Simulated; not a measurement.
# Timings for Rb5K3Cl8: PBEsol and HSE06

The system is a periodic cell of composition Rb5K3Cl8. A run at the HSE06 level (64 atoms, 1×1×1 k mesh) finished in 29 s, on one NVIDIA GB300 GPU and 8 threads of an Arm Neoverse V2. Every run below took under a minute.

Cell: 64 atoms, space group P1, edges of 12.866 Å, angles of 90°, 33.28 Å³ per atom. Single point with forces, populations and analysis of states, computed with an electronic-structure code. Settings: plane waves to 420 eV with PAW; a 1×1×1 k mesh; no spin polarisation. HSE06 took 29 s on one NVIDIA GB300 GPU and 8 threads of an Arm Neoverse V2. Result: gap 6.42 eV, largest force 0.014 eV/Å.

Starting cell: 64 atoms, space group P1, edges of 12.863 Å, angles of 90°, 33.25 Å³ per atom. Relaxation of the atoms and part of the cell, run with an electronic-structure code. Further output: populations. Settings: plane waves to 420 eV with PAW; a 1×1×1 shifted k mesh; no spin polarisation; symmetry off. PBEsol took 8.0 s on one NVIDIA GB300 GPU and 8 threads of an Arm Neoverse V2. Result: relaxed volume 33.28 Å³/atom, gap 5.39 eV.

The HSE06 run was launched with `dft run in.yaml --threads 8 --pin off --max-ram 118750MiB --runs-dir r --events-out ev --progress --plain --backend cuda --devices 0,`.

Each time is the wall time of a single run on a host shared with other jobs, which makes it rough. Other jobs may have used the GPU too. The times of the program are those of a development build of December 2026. Gaps are read on the k mesh, which can miss the band edges. The results hold for the settings shown, and need not be converged.
